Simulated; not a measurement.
How long does CCSD(T) take for C3H8SeSi?

C3H8SeSi (SMILES C=C[Se][SiH2]C) has 13 atoms, and is taken here as neutral and with spin multiplicity 1. A run at the CCSD(T)/def2-TZVPP level (295 basis functions) finished in 9.5 s, on one NVIDIA H100 GPU and 2 threads of an AMD EPYC 7R13 (Zen 3). Every run below took under a minute.

Neighbour distances include: Si–Se 2.28 Å, C–Se 1.90 Å, Si–C 1.87 Å, C–C 1.33 Å. Single points, run with an electronic-structure code. Hardware for each run: one NVIDIA H100 GPU and 2 threads of an AMD EPYC 7R13 (Zen 3).

Method     Basis                       Energy (hartree)  Correlation energy (hartree)  HOMO–LUMO gap (eV)  Dipole (D)  Wall time  Notes
PBE-D4     def2-TZVPP (295 functions)  −2809.56788       –                             4.32                0.93        7.0 s      also forces
r²SCAN-D4  def2-TZVPP (295 functions)  −2810.12839       –                             4.74                0.97        5.5 s      also forces
B3LYP-D4   def2-TZVPP (295 functions)  −2810.32163       –                             5.82                0.94        5.5 s      also forces
PBE0-D4    def2-TZVPP (295 functions)  −2809.69202       –                             6.25                –           6.0 s
ωB97X-V    def2-TZVPP (295 functions)  −2809.93628       –                             10.45               –           7.5 s
B2PLYP     def2-TZVPP (295 functions)  −2809.62307       –                             –                   –           6.5 s      17 frozen orbitals
MP2        def2-QZVPP (570 functions)  −2808.40905       −1.24911                      –                   –           10 s       17 frozen orbitals
CCSD(T)    def2-TZVPP (295 functions)  −2808.09297       −0.99474                      –                   –           9.5 s      17 frozen orbitals

No ratio to PBE-D4/def2-TZVPP is drawn for the higher levels, because of different settings or a GPU on a shared host.

The CCSD(T)/def2-TZVPP run was launched with:
    dft run in.yaml --threads 2 --pin off --events-out ev --progress --plain --max-ram 32768MiB --backend cuda --devices 0, --max-vram 18GiB

Times are wall-clock times, each measured once on a host shared with other jobs, which makes it rough. Other jobs may have used the GPU too. The program was a development build of December 2026, and later builds may differ in speed. Unless noted, its times include a search for a lower state from other starts. Results belong to these settings; their convergence is not shown here.
